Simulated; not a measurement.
# The cost of calculations on Mg5H10

Mg5H10 has 15 atoms, and is taken here as neutral and with spin multiplicity 1. A run at the CCSD(T)/def2-SVP level (140 basis functions) finished in 66 s, on 4 threads of an Arm Neoverse V1, building on an earlier run. Every run below took under five minutes.

Neighbour distances: Mg–Mg 2.84 to 3.06 Å, Mg–H 1.71 to 2.06 Å. Single points, computed with an electronic-structure code. Settings: no search from other starts; started from an earlier run. Hardware for each run: 4 threads of an Arm Neoverse V1.

| Method | Basis | Energy (hartree) | Correlation energy (hartree) | HOMO–LUMO gap (eV) | Dipole (D) | Wall time | Notes |
| --- | --- | --- | --- | --- | --- | --- | --- |
| PBE-D4 | def2-TZVP (220 functions) | −1005.75319 | – | 3.19 | 5.56 | 3.7 s | also forces |
| revPBE-D4 | def2-TZVP (220 functions) | −1006.21210 | – | 3.27 | – | 3.1 s |  |
| r²SCAN-D4 | def2-TZVP (220 functions) | −1006.27047 | – | 3.82 | – | 7.0 s |  |
| HF | def2-TZVP (220 functions) | −1003.85509 | – | 10.05 | – | 2.8 s |  |
| PBE0-D4 | def2-TZVP (220 functions) | −1005.86779 | – | 4.99 | – | 5.5 s |  |
| ωB97X-V | def2-TZVP (220 functions) | −1006.23753 | – | 9.06 | – | 14 s |  |
| MP2 | def2-TZVP (220 functions) | −1004.94385 | −1.08873 | – | – | 3.9 s | 5 frozen orbitals |
| CCSD(T) | def2-SVP (140 functions) | −1003.85918 | −0.38499 | – | – | 66 s | 5 frozen orbitals |

No ratio to PBE-D4/def2-TZVP is drawn for the higher levels, since the runs differ in settings.

The CCSD(T)/def2-SVP run was launched with `dft run in.yaml --threads 4 --pin off --events-out ev --progress --plain --max-ram 4787MiB`.

Times are wall-clock times, each measured once on a shared host, where other jobs can slow it. The times of the program are those of a development build of December 2026. Results belong to these settings; their convergence is not shown here.
